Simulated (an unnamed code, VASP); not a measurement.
What r²SCAN cost for WGa2Sb4

The system is a crystal of composition WGa2Sb4. A relaxation of cell and atoms at the r²SCAN+rVV10 level (7 atoms, 10×10×10 k mesh) needed 5.3 min in the unnamed code, on 4 threads of an Arm Neoverse V1.

Starting cell: 7 atoms, space group Immm, edges of 13.115 Å, angles of 164.5°, 164.5° and 21.9°, 22.88 Å³ per atom. Relaxation of cell and atoms, computed with the unnamed code. Settings: plane waves to 500 eV with PAW; a 10×10×10 k mesh; no spin polarisation. r²SCAN+rVV10 took 5.3 min on 4 threads of an Arm Neoverse V1. Result: relaxed volume 23.16 Å³/atom, no gap.

The cell is the same as at the start above. Single point with forces and stress, computed with VASP 6.6.1. Settings: plane waves to 500 eV with PAW (Ga_d, Sb, W_sv); a 6×6×6 k mesh; no spin polarisation; PBEsol, with 1 MPI rank on an AMD EPYC (Zen 5). Result: no gap, pressure 0.1 GPa, largest force 0.053 eV/Å.

The r²SCAN+rVV10 run was launched with:
    dft run input.yaml --threads 4 --pin off --max-ram 4608MiB --backend cpu --events-out ev --progress --plain --runs-dir out

Times are wall-clock times, each measured once on a host shared with other jobs, which makes it rough. The times of the unnamed code are those of a development build of December 2026. The results hold for the settings shown, and need not be converged.
